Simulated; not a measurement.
# Ag2H2O2: results and run times by method

Ag2H2O2 has 6 atoms, and is taken here with a charge of −1 and with spin multiplicity 2. A run at the PBE0-D4/def2-mTZVPP level (124 basis functions) finished in 4.1 s, on 4 threads of an Arm Neoverse V1. Every run below took under ten seconds.

Neighbour distances: Ag–Ag 2.80 Å, Ag–O 2.24 Å, O–H 0.98 Å. Single point with forces, computed with an electronic-structure code. Settings: def2-mTZVPP (124 functions); unrestricted; no search from other starts; core potential. PBE0-D4 took 4.1 s on 4 threads of an Arm Neoverse V1. Result: energy −445.55936 hartree.

Another geometry was used too. Neighbour distances: Ag–Ag 2.91 Å, Ag–O 1.96 to 2.51 Å, O–H 1.14 to 1.21 Å. The geometry need not be a minimum. Single point, run with an electronic-structure code. Settings: def2-SVPD (130 functions); unrestricted; no search from other starts; core potential. PBE took 2.7 s on 4 threads of an Arm Neoverse V1. Result: energy −445.31763 hartree.

The PBE0-D4/def2-mTZVPP run was launched with `dft run in.yaml --threads 4 --pin off --events-out ev --progress --plain --max-ram 3916MiB`.

Times are wall-clock times, each measured once on a shared host, where other jobs can slow it. The times of the program are those of a development build of December 2026. The results hold for the settings shown, and need not be converged.
